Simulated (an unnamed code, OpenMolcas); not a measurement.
# What S12g and B97-1 cost for C9H12

C9H12 (SMILES Cc1cc(C)cc(C)c1) has 21 atoms, and is taken here as neutral and with spin multiplicity 3, which need not be its ground state. A run at the B97-1/ANO-L-VDZP level (186 basis functions) needed 5.4 min in OpenMolcas, on 1 thread of an Arm Neoverse V1.

Neighbour distances: C–C 1.39 to 1.50 Å, C–H 1.08 to 1.09 Å. Single points, computed with OpenMolcas 26.06. Settings: unrestricted. Hardware for each run: 1 thread of an Arm Neoverse V1.
- S12g (3-21G, 105 functions; also forces): 51 s; energy −348.13534 hartree, dipole 0.08 D
- B97-1 (ANO-L-VDZP, 186 functions; RICD fitting): 5.4 min; energy −350.01175 hartree, dipole 0.08 D

No cost ratio is given, since the runs differ in settings.

Neighbour distances: C–C 1.39 to 1.50 Å, C–H 1.08 to 1.09 Å. Single point, computed with the unnamed code. Settings: def2-SVP (186 functions); unrestricted; no search from other starts. r²SCAN-D4 result: energy −349.57984 hartree.

The B97-1/ANO-L-VDZP run was launched with `pymolcas job.inp > job.log`.

Times are wall-clock times, each measured once on a shared host, where other jobs can slow it. The unnamed code was a development build of December 2026. Results belong to these settings; their convergence is not shown here.
